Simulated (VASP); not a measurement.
# The cost of calculations on NbTeS

The system is a slab of composition NbTeS. A run at the r²SCAN level (3 atoms, 15×15×1 k mesh) finished in 13 min in VASP, with 1 MPI rank on an Intel Xeon.

Cell: 3 atoms, edges of 3.488, 3.488 and 32.000 Å, angles of 90°, 90° and 120°. Single points with forces and stress, computed with VASP 6.6.1. Settings: a 15×15×1 k mesh; no spin polarisation.

| Method | Basis | Gap (eV) | Largest force (eV/Å) | Wall time | Hardware |
| --- | --- | --- | --- | --- | --- |
| PBE-D3(BJ) | PAW (Nb_sv, S, Te), 520 eV | none | 0.022 | 9.9 min | 1 MPI rank, Intel Xeon Platinum 8375C (Ice Lake) |
| r²SCAN | PAW (Nb_sv, S, Te), 440 eV | none | 0.103 | 13 min | 1 MPI rank, Intel Xeon |

No cost ratio is given, since the runs differ in hardware and settings. The time of r²SCAN includes a first step with PBE, which took 3.2 min.

Each step of the r²SCAN run was launched with `mpirun -np 1 vasp_std > vasp.out`.

Each time is the wall time of a single run on a host shared with other jobs, which makes it rough. Results belong to these settings; their convergence is not shown here.
